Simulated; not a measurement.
# Timings for SiH5S2: PBE, CCSD(T) and more

SiH5S2 has 8 atoms, and is taken here with a charge of +1 and with spin multiplicity 1. A run at the CCSD(T)/def2-TZVPP level (196 basis functions) took 37 s, on 2 threads of an Arm Neoverse V2.

Neighbour distances: S–S 2.06 Å, Si–S 2.29 Å, S–H 1.35 to 1.37 Å, Si–H 1.51 to 1.53 Å. Single points, computed with an electronic-structure code. Settings: def2-TZVPP (196 functions). Each one ran with 2 threads of an Arm Neoverse V2.
- PBE-D4: 2.0 s; energy −1088.04149 hartree
- r²SCAN-D4: 4.3 s; energy −1088.44173 hartree
- B3LYP-D4: 2.7 s; energy −1088.59442 hartree
- PBE0-D4: 2.9 s; energy −1088.12660 hartree, HOMO–LUMO gap 4.11 eV
- ωB97M-V: 9.0 s; energy −1088.43919 hartree
- CCSD(T) (15 frozen orbitals): 37 s; energy −1087.11981 hartree, correlation energy −0.57504 hartree

On like hardware and at like settings, r²SCAN-D4 took about 2.1 times as long as PBE-D4, ωB97M-V about 4.4 times and CCSD(T) about 18 times.

The CCSD(T) run was launched with `dft run in.yaml --threads 2 --pin off --events-out ev --progress --plain --max-ram 4352MiB`.

Times are wall-clock times, each measured once on a shared host, where other jobs can slow it. The times of the program are those of a development build of December 2026. Unless noted, its times include a search for a lower state from other starts. The results hold for the settings shown, and need not be converged.
